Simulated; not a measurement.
# The cost of calculations on Si5H9OF3

Si5H9OF3 has 18 atoms, and is taken here as neutral and with spin multiplicity 1. A run at the CCSD(T)/def2-TZVPP level (460 basis functions) finished in 30 s, on one NVIDIA H100 GPU and 4 threads of an AMD EPYC 7R13 (Zen 3). Every run below took under a minute.

Neighbour distances: Si–Si 2.34 to 2.35 Å, Si–F 1.57 Å, Si–O 1.59 to 1.67 Å, Si–H 1.49 Å. The geometry need not be a minimum. Single points, computed with an electronic-structure code. Each one ran with one NVIDIA H100 GPU and 4 threads of an AMD EPYC 7R13 (Zen 3).

| Method | Basis | Energy (hartree) | Correlation energy (hartree) | HOMO–LUMO gap (eV) | Wall time | Notes |
| --- | --- | --- | --- | --- | --- | --- |
| LDA | def2-TZVPP (460 functions) | −1819.86158 | – | – | 6.0 s |  |
| PBE-D4 | def2-TZVPP (460 functions) | −1827.03936 | – | – | 4.6 s |  |
| B97M-V | def2-TZVPP (460 functions) | −1827.66058 | – | – | 5.5 s |  |
| r²SCAN-D4 | def2-TZVPP (460 functions) | −1827.87230 | – | – | 3.7 s |  |
| B3LYP-D4 | def2-TZVPP (460 functions) | −1828.29526 | – | – | 3.4 s |  |
| PBE0-D4 | def2-TZVPP (460 functions) | −1827.18975 | – | 6.63 | 3.2 s |  |
| ωB97M-V | def2-TZVPP (460 functions) | −1827.94192 | – | – | 4.9 s |  |
| PBE-QIDH | def2-TZVPP (460 functions) | −1826.71067 | – | – | 3.3 s | 29 frozen orbitals |
| MP2 | def2-QZVPP (848 functions) | −1825.41827 | −1.71979 | – | 9.0 s | 29 frozen orbitals |
| RPA@PBE | def2-TZVPP (460 functions) | −1826.11256 | −2.61418 | – | 4.6 s | 29 frozen orbitals |
| CCSD(T) | def2-TZVPP (460 functions) | −1825.35103 | −1.71687 | – | 30 s | 29 frozen orbitals |

No ratio to PBE-D4/def2-TZVPP is drawn for the higher levels, because of different settings or a GPU on a shared host.

The CCSD(T)/def2-TZVPP run was launched with `dft run in.yaml --threads 4 --pin off --events-out ev --progress --plain --max-ram 66560MiB --backend cuda --devices 0, --max-vram 37GiB`.

Times are wall-clock times, each measured once on a shared host, where other jobs can slow it. Other jobs may have used the GPU too. The program was a development build of December 2026, and later builds may differ in speed. Unless noted, its times include a search for a lower state from other starts. The results hold for the settings shown, and need not be converged.
